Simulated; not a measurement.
# BSiHOF: results and run times by method

BSiHOF (SMILES F[BH-]1O[Si]1) has 5 atoms, and is taken here with a charge of −1 and with spin multiplicity 3, which need not be its ground state. A run at the r²SCAN-D4/def2-SVPD level (98 basis functions) took 3.0 s, on 1 thread of an Intel Xeon 6975P-C (Granite Rapids).

Neighbour distances include: Si–O 1.81 Å, B–Si 2.03 Å, B–F 1.42 Å, B–O 1.36 Å. Single points, computed with an electronic-structure code. Settings: unrestricted. Hardware for each run: 1 thread of an Intel Xeon 6975P-C (Granite Rapids).

| Method | Basis | Energy (hartree) | Wall time | Notes |
| --- | --- | --- | --- | --- |
| r²SCAN-D4 | def2-SVPD (98 functions) | −489.73593 | 3.0 s | no search from other starts |
| HF | STO-3G (25 functions) | −482.28719 | 0.14 s |  |

No cost ratio is given, since the runs differ in settings. The highest filled level lies above zero in at least one run, where the extra charge is then held only by the finite basis.

The r²SCAN-D4/def2-SVPD run was launched with `dft run input.yaml --threads 1 --pin off --max-ram 2610MiB --events-out events.jsonl --progress --plain --runs-dir runs`.

Times are wall-clock times, each measured once on a host shared with other jobs, which makes it rough. The program was a development build of December 2026, and later builds may differ in speed. Unless noted, its times include a search for a lower state from other starts. Results belong to these settings; their convergence is not shown here.
